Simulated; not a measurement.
# What PBE and CCSDT(Q) cost for GePHCl

GePHCl has 4 atoms, and is taken here with a charge of +1 and with spin multiplicity 5, which need not be its ground state. A run at the CCSDT(Q)/cc-pVDZ level (68 basis functions) took 4.3 min, on 1 thread of an Arm Neoverse V2. Every run below took under five minutes.

Neighbour distances: Ge–Cl 2.18 Å, Ge–P 2.40 Å, P–H 1.43 Å. Single points, run with an electronic-structure code. Settings: cc-pVDZ (68 functions). Each run used 1 thread of an Arm Neoverse V2.

| Method | Energy (hartree) | Correlation energy (hartree) | Wall time | Notes |
| --- | --- | --- | --- | --- |
| LDA | −2872.75481 | – | 3.3 s | unrestricted |
| PBE | −2878.02897 | – | 6.0 s | unrestricted |
| B97M-V | −2878.08285 | – | 17 s | unrestricted |
| r²SCAN | −2878.62077 | – | 12 s | unrestricted; also forces |
| HF | −2875.79013 | – | 6.0 s | unrestricted |
| B3LYP | −2878.75853 | – | 8.0 s | unrestricted |
| PBE0 | −2878.14348 | – | 7.5 s | unrestricted; also forces |
| ωB97M-V | −2878.51741 | – | 36 s | unrestricted; also forces |
| B2PLYP | −2877.98817 | – | 9.5 s | 24 frozen orbitals; unrestricted |
| MP2 | −2876.06524 | −0.28149 | 12 s | 19 frozen orbitals; restricted open-shell |
| RPA@PBE | −2876.24022 | −0.51351 | 11 s | 24 frozen orbitals; unrestricted |
| CCSD(T) | −2876.09964 | −0.30951 | 38 s | 24 frozen orbitals; unrestricted; also forces |
| CCSDT(Q) | −2876.10232 | −0.31219 | 4.3 min | 24 frozen orbitals; unrestricted |

No ratio to PBE is drawn for the higher levels, because of different settings or searches for a lower state. CCSDT(Q) lies 2.68 millihartree below CCSD(T).

The CCSDT(Q) run was launched with `dft run in.yaml --threads 1 --pin off --events-out ev --progress --plain --max-ram 2393MiB`.

Each time is the wall time of a single run on a host shared with other jobs, which makes it rough. The program was a development build of December 2026, and later builds may differ in speed. Unless noted, its times include a search for a lower state from other starts. The results hold for the settings shown, and need not be converged.
